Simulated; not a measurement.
# The cost of calculations on NiSi4

NiSi4 has 5 atoms, and is taken here with a charge of +1 and with spin multiplicity 2. A run at the MP2/def2-TZVP level (193 basis functions) took 15 s, on 4 threads of an Arm Neoverse V1, building on an earlier run. Every run below took under five minutes.

Neighbour distances: Ni–Si 2.19 to 2.58 Å, Si–Si 2.27 to 2.37 Å. Single points, computed with an electronic-structure code. Settings: def2-TZVP (193 functions); unrestricted; no search from other starts; started from an earlier run. Each run used 4 threads of an Arm Neoverse V1.

| Method | Energy (hartree) | Correlation energy (hartree) | Wall time | Notes |
| --- | --- | --- | --- | --- |
| BLYP-D4 | −2666.17433 | – | 6.5 s |  |
| PBE-D4 | −2665.25478 | – | 7.0 s | also forces |
| r²SCAN-D4 | −2665.91081 | – | 42 s |  |
| PBE0-D4 | −2665.27823 | – | 29 s |  |
| r²SCANh-D4 | −2665.85891 | – | 52 s |  |
| ωB97X-V | −2665.59534 | – | 84 s |  |
| MP2 | −2663.21251 | −1.05997 | 15 s | 25 frozen orbitals |

No ratio to PBE-D4 is drawn for the higher levels, since the runs differ in settings. ⟨S²⟩ of the unrestricted determinant reaches 2.54, against 0.75 for a pure spin state.

The MP2 run was launched with `dft run in.yaml --threads 4 --pin off --events-out ev --progress --plain --max-ram 8704MiB`.

Each time is the wall time of a single run on a shared host, where other jobs can slow it. The program was a development build of December 2026, and later builds may differ in speed. Results belong to these settings; their convergence is not shown here.
